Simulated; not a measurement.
# CH9FOSi: results and run times by method

CH9FOSi has 13 atoms, and is taken here as neutral and with spin multiplicity 1. A run at the CCSD(T)/def2-TZVPP level (261 basis functions) needed 95 s, on 8 threads of an Arm Neoverse V2. Every run below took under five minutes.

Neighbour distances include: Si–F 1.84 Å, Si–C 2.06 Å, Si–H 1.49 to 1.52 Å, O–H 0.96 to 1.21 Å. No bond of normal length joins CH6FSi and H3O, which come within 1.42 Å. The geometry comes from a search for a transition state. Single points, computed with an electronic-structure code. Each run used 8 threads of an Arm Neoverse V2.

| Method | Basis | Energy (hartree) | Correlation energy (hartree) | HOMO–LUMO gap (eV) | Wall time | Notes |
| --- | --- | --- | --- | --- | --- | --- |
| BLYP-D4 | def2-TZVPP (261 functions) | −508.08512 | – | – | 1.2 s |  |
| PBE-D4 | def2-TZVPP (261 functions) | −507.74993 | – | – | 1.2 s |  |
| B97M-V | def2-TZVPP (261 functions) | −507.99430 | – | – | 4.8 s |  |
| r²SCAN-D4 | def2-TZVPP (261 functions) | −508.00439 | – | – | 2.5 s |  |
| HF | STO-3G (33 functions) | −499.89425 | – | – | 0.10 s |  |
| B3LYP-D4 | def2-TZVPP (261 functions) | −508.17578 | – | – | 1.6 s |  |
| PBE0-D4 | def2-TZVPP (261 functions) | −507.78442 | – | 7.49 | 1.7 s |  |
| ωB97M-V | def2-TZVPP (261 functions) | −508.01274 | – | – | 4.6 s |  |
| PBE-QIDH | def2-TZVPP (261 functions) | −507.66778 | – | – | 3.3 s | 8 frozen orbitals |
| MP2 | def2-QZVPP (511 functions) | −507.33376 | −0.96323 | – | 14 s | 8 frozen orbitals |
| RPA@PBE | def2-TZVPP (261 functions) | −507.75293 | −1.46102 | – | 3.4 s | 8 frozen orbitals |
| CCSD(T) | def2-TZVPP (261 functions) | −507.31418 | −0.96330 | – | 95 s | 8 frozen orbitals |

With matching settings and hardware, PBE-QIDH/def2-TZVPP took about 2.6 times as long as PBE-D4/def2-TZVPP, RPA@PBE/def2-TZVPP about 2.7 times and CCSD(T)/def2-TZVPP about 76 times. No ratio to PBE-D4/def2-TZVPP is drawn for MP2/def2-QZVPP, since the runs differ in settings.

The CCSD(T)/def2-TZVPP run was launched with `dft run in.yaml --threads 8 --pin off --events-out ev --progress --plain --max-ram 19148MiB`.

Times are wall-clock times, each measured once on a shared host, where other jobs can slow it. The program was a development build of December 2026, and later builds may differ in speed. Unless noted, its times include a search for a lower state from other starts. The results hold for the settings shown, and need not be converged.
